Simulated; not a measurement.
# PbF4 at 2 levels of theory: results, times and hardware

The system is a periodic cell of composition PbF4. A relaxation of cell and atoms at the r²SCAN+rVV10 level (10 atoms, 4×4×4 k mesh) needed 2.2 min, on 4 threads of an Arm Neoverse V1. Every run below took under five minutes.

Starting cell: 10 atoms, edges of 5.180, 5.199 and 6.162 Å, angles of 90°, 90.2° and 90°, 16.60 Å³ per atom. Relaxation of cell and atoms, run with an electronic-structure code. Settings: plane waves to 500 eV with PAW; a 4×4×4 k mesh; no spin polarisation. r²SCAN+rVV10 took 2.2 min on 4 threads of an Arm Neoverse V1. Result: relaxed volume 14.47 Å³/atom, gap 2.81 eV.

Starting cell: 10 atoms, space group P2_1/c, edges of 4.670, 4.609 and 6.816 Å, angles of 90°, 98.7° and 90°, 14.50 Å³ per atom. Relaxation of cell and atoms, run with an electronic-structure code. Settings: plane waves to 420 eV with PAW; a 4×4×4 k mesh; no spin polarisation. PBEsol took 2.1 min on 4 threads of an Arm Neoverse V1. Result: relaxed volume 16.60 Å³/atom, gap 2.36 eV.

The r²SCAN+rVV10 run was launched with `dft run input.yaml --threads 4 --pin off --max-ram 4608MiB --backend cpu --events-out ev --progress --plain --runs-dir out`.

Times are wall-clock times, each measured once on a shared host, where other jobs can slow it. The times of the program are those of a development build of December 2026. Gaps are read on the k mesh, which can miss the band edges. The results hold for the settings shown, and need not be converged.
